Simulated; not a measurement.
# Pt2Au at 10 levels of theory: results, times and hardware

Pt2Au has 3 atoms, and is taken here as neutral and with spin multiplicity 4, which need not be its ground state. A run at the CCSD(T)/def2-TZVP level (120 basis functions) took 1.8 min, on 4 threads of an Arm Neoverse V2, building on an earlier run.

Neighbour distances: Pt–Au 2.58 to 2.73 Å, Pt–Pt 2.39 Å. Single points, run with an electronic-structure code. Settings: def2-TZVP (120 functions); unrestricted; core potential; started from an earlier run. Hardware for each run: 4 threads of an Arm Neoverse V2.

| Method | Energy (hartree) | Correlation energy (hartree) | Wall time | Notes |
| --- | --- | --- | --- | --- |
| BLYP-D4 | −374.38235 | – | 3.4 s | no search from other starts |
| PBE-D4 | −374.54617 | – | 2.6 s | no search from other starts |
| r²SCAN-D4 | −374.56561 | – | 6.5 s | no search from other starts |
| HF | −371.60522 | – | 6.0 s | no search from other starts |
| HSE06-D4 | −374.36924 | – | 5.5 s | no search from other starts |
| PBE0-D4 | −374.36922 | – | 14 s |  |
| r²SCANh-D4 | −374.48151 | – | 9.5 s | no search from other starts |
| PBE-QIDH | −373.78851 | – | 28 s | no frozen orbitals; no search from other starts |
| RPA@PBE | −373.18338 | −1.68781 | 4.5 s | no frozen orbitals; no search from other starts |
| CCSD(T) | −372.80605 | −1.20084 | 1.8 min | no frozen orbitals; no search from other starts |

No ratio to PBE-D4 is drawn for the higher levels, because of different settings or a start from an earlier run. The T1 diagnostic reaches 0.047, so coupled cluster is less dependable here than usual.

The CCSD(T) run was launched with `dft run in.yaml --threads 4 --pin off --events-out ev --progress --plain --max-ram 3916MiB`.

Times are wall-clock times, each measured once on a shared host, where other jobs can slow it. The times of the program are those of a development build of December 2026. Unless noted, its times include a search for a lower state from other starts. The results hold for the settings shown, and need not be converged.
